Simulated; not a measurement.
# What PBE and r²SCAN cost for SnSi6

The system is a crystal of composition SnSi6. A run at the r²SCAN level (14 atoms, 8×8×4 k mesh) finished in 4.8 min, on 1 thread of an AMD EPYC (Zen 3). Every run below took under ten minutes.

Cell: 14 atoms, space group Cmcm, edges of 5.835, 5.835 and 12.786 Å, angles of 90°, 90° and 141.4°, 19.39 Å³ per atom. Single points with forces and stress, computed with an electronic-structure code. Settings: an 8×8×4 k mesh; no spin polarisation. Each run used 1 thread of an AMD EPYC (Zen 3).

| Method | Basis | Gap (eV) | Pressure (GPa) | Largest force (eV/Å) | Wall time | Notes |
| --- | --- | --- | --- | --- | --- | --- |
| PBE | PAW, 420 eV | none | 0.0 | 0.011 | 9.3 min | also bands on a path, DOS and populations |
| r²SCAN | PAW, 500 eV | none | −1.0 | 0.084 | 4.8 min |  |

No ratio is drawn from the two times, since the runs differ in settings.

The r²SCAN run was launched with `dft run input.yaml --threads 1 --pin off --max-ram 2560MiB --backend cpu --events-out ev --progress --plain --runs-dir out`.

Times are wall-clock times, each measured once on a host shared with other jobs, which makes it rough. The times of the program are those of a development build of December 2026. The results hold for the settings shown, and need not be converged.
